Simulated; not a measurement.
Timings for C3HCl: PBE, CCSD(T) and more

C3HCl (SMILES ClC1=C=C1) has 5 atoms, and is taken here as neutral and with spin multiplicity 1. A run at the CCSD(T)/def2-TZVPP level (149 basis functions) finished in 8.5 s, on 2 threads of an Arm Neoverse V1. Every run below took under ten seconds.

Neighbour distances: C–Cl 1.67 Å, C–C 1.32 to 1.42 Å, C–H 1.08 Å. Single points, computed with an electronic-structure code. Settings: def2-TZVPP (149 functions). Each one ran with 2 threads of an Arm Neoverse V1.

Method     Energy (hartree)  Correlation energy (hartree)  HOMO–LUMO gap (eV)  Wall time  Notes
PBE-D4     −574.68396        –                             –                   1.3 s
r²SCAN-D4  −574.91409        –                             –                   2.9 s
B3LYP-D4   −575.03447        –                             –                   2.0 s
PBE0-D4    −574.72550        –                             5.86                1.9 s
ωB97M-V    −574.95580        –                             –                   6.0 s
CCSD(T)    −574.26648        −0.67350                      –                   8.5 s      8 frozen orbitals

On like hardware and at like settings, r²SCAN-D4 took about 2.2 times as long as PBE-D4, ωB97M-V about 4.6 times and CCSD(T) about 6.5 times.

The CCSD(T) run was launched with:
    dft run in.yaml --threads 2 --pin off --events-out ev --progress --plain --max-ram 4352MiB

Each time is the wall time of a single run on a shared host, where other jobs can slow it. The program was a development build of December 2026, and later builds may differ in speed. Unless noted, its times include a search for a lower state from other starts. The results hold for the settings shown, and need not be converged.
